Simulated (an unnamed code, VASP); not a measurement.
# The cost of calculations on CuO2

The system is a crystal of composition CuO2. A run at the HSE06 level (3 atoms, 6×6×6 k mesh) took 44 s in the unnamed code, on 1 thread of an Intel Xeon Platinum 8488C (Sapphire Rapids).

Cell: 3 atoms, space group Fm-3m, edges of 3.372 Å, angles of 60°, 9.04 Å³ per atom. Single points with forces and stress, run with the unnamed code. Hardware for each run: 1 thread of an Intel Xeon Platinum 8488C (Sapphire Rapids).

| Method | Basis | k mesh | Gap (eV) | Pressure (GPa) | Net moment (μB) | Wall time | Notes |
| --- | --- | --- | --- | --- | --- | --- | --- |
| PBEsol | PAW, 420 eV | 16×16×16 | none | −1.6 | – | 2.9 s | no spin polarisation |
| r²SCAN | PAW, 500 eV | 16×16×16 | none | −0.1 | – | 8.4 s | no spin polarisation; also fields on a grid |
| HSE06 | PAW, 420 eV | 6×6×6 | none | 6.3 | 3.00 | 44 s | spin-polarised; also populations |

No ratio to PBEsol is drawn for r²SCAN or HSE06, since the runs differ in settings.

Starting cell: 3 atoms, space group Fm-3m, edges of 3.482 Å, angles of 60°, 9.95 Å³ per atom. Relaxations of cell and atoms, computed with VASP 6.6.1. Further output: populations. Settings: plane waves to 600 eV with PAW (Cu, O); a 14×14×14 k mesh; spin-polarised.

| Method | Relaxed volume (Å³/atom) | Gap (eV) | Net moment (μB) | Hardware | Notes |
| --- | --- | --- | --- | --- | --- |
| PBE | 9.51 | none | 2.00 | 1 MPI rank, AMD EPYC (Zen 5) |  |
| r²SCAN+U | 9.29 | none | 3.00 | 1 MPI rank, virtual AMD Turin | U = 4 eV on Cu |

The cell relaxes to 9.29 Å³ per atom with r²SCAN+U, against 9.51 with PBE.

The HSE06 run was launched with `dft run input.yaml --threads 1 --pin off --max-ram 2560MiB --backend cpu --events-out ev --progress --plain --runs-dir out`.

Times are wall-clock times, each measured once on a host shared with other jobs, which makes it rough. The unnamed code was a development build of December 2026, and later builds may differ in speed. Some runs may not have reached the lowest state. The results hold for the settings shown, and need not be converged.
